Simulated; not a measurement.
# How long does r²SCAN take for C5H8S2?

C5H8S2 (SMILES CC(=S)C1(S)CC1) has 15 atoms, and is taken here as neutral and with spin multiplicity 1. A run at the r²SCAN-D4/def2-SVP level (146 basis functions) took 2.3 s, on 4 threads of an Arm Neoverse V2. Every run below took under ten seconds.

Neighbour distances: C–S 1.63 to 1.81 Å, C–C 1.47 to 1.52 Å, S–H 1.33 Å, C–H 1.08 to 1.09 Å. Single points, computed with an electronic-structure code. Each run used 4 threads of an Arm Neoverse V2.
- r²SCAN-D4 (def2-SVP, 146 functions; no search from other starts): 2.3 s; energy −991.12604 hartree
- HF (STO-3G, 51 functions): 0.23 s; energy −977.95448 hartree

No cost ratio is given, since the runs differ in settings.

The r²SCAN-D4/def2-SVP run was launched with `dft run input.yaml --threads 4 --pin off --max-ram 7830MiB --events-out events.jsonl --progress --plain --runs-dir runs`.

Each time is the wall time of a single run on a host shared with other jobs, which makes it rough. The program was a development build of December 2026, and later builds may differ in speed. Unless noted, its times include a search for a lower state from other starts. Results belong to these settings; their convergence is not shown here.
